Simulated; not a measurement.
How long does PBE0 take for C6H7Na?

C6H7Na has 14 atoms, and is taken here with a charge of −1 and with spin multiplicity 2. A run at the PBE0-D4/def2-TZVPD level (320 basis functions) needed 33 s, on 4 threads of an Arm Neoverse N1. Every run below took under a minute.

Neighbour distances: Na–C 2.53 to 2.58 Å, C–C 1.43 to 1.51 Å, C–H 1.10 to 1.11 Å. Single points, computed with an electronic-structure code. Settings: def2-TZVPD (320 functions); unrestricted; no search from other starts. Each one ran with 4 threads of an Arm Neoverse N1.

Method   Energy (hartree)  Wall time  Notes
LDA      −392.23910        9.0 s      started from an earlier run
PBE-D4   −394.83189        19 s       started from an earlier run
PBE0-D4  −394.87173        33 s

No ratio to PBE-D4 is drawn for PBE0-D4, since the runs differ in settings. The highest filled level lies above zero in at least one run, where the extra charge is then held only by the finite basis.

The PBE0-D4 run was launched with:
    dft run in.yaml --threads 4 --pin off --events-out ev --progress --plain --max-ram 8704MiB

Each time is the wall time of a single run on a host shared with other jobs, which makes it rough. The times of the program are those of a development build of December 2026. Results belong to these settings; their convergence is not shown here.
